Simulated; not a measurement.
CH4Mg at 8 levels of theory: results, times and hardware

CH4Mg has 6 atoms, and is taken here with a charge of +1 and with spin multiplicity 2. A run at the CCSD(T)/def2-TZVPP level (119 basis functions) needed 12 s, on 4 threads of an Arm Neoverse V1. Every run below took under a minute.

Neighbour distances: Mg–C 2.08 Å, Mg–H 1.71 Å, C–H 1.10 Å. Single points, computed with an electronic-structure code. Settings: unrestricted. Each run used 4 threads of an Arm Neoverse V1.

Method     Basis                       Energy (hartree)  Correlation energy (hartree)  Wall time  Notes
PBE-D4     def2-TZVPP (119 functions)  −240.06425        –                             0.95 s
r²SCAN-D4  def2-TZVPP (119 functions)  −240.19503        –                             2.0 s
B3LYP-D4   def2-TZVPP (119 functions)  −240.27831        –                             1.1 s
PBE0-D4    def2-TZVPP (119 functions)  −240.08635        –                             0.95 s
ωB97M-V    def2-TZVPP (119 functions)  −240.19071        –                             3.3 s
B2PLYP     def2-TZVPP (119 functions)  −240.13406        –                             2.3 s      2 frozen orbitals
MP2        def2-QZVPP (240 functions)  −239.90200        −0.40140                      4.8 s      2 frozen orbitals
CCSD(T)    def2-TZVPP (119 functions)  −239.88656        −0.39719                      12 s       2 frozen orbitals

No ratio to PBE-D4/def2-TZVPP is drawn for the higher levels, because of different settings or searches for a lower state.

The CCSD(T)/def2-TZVPP run was launched with:
    dft run in.yaml --threads 4 --pin off --events-out ev --progress --plain --max-ram 10444MiB

Times are wall-clock times, each measured once on a host shared with other jobs, which makes it rough. The times of the program are those of a development build of December 2026. Unless noted, its times include a search for a lower state from other starts. Results belong to these settings; their convergence is not shown here.
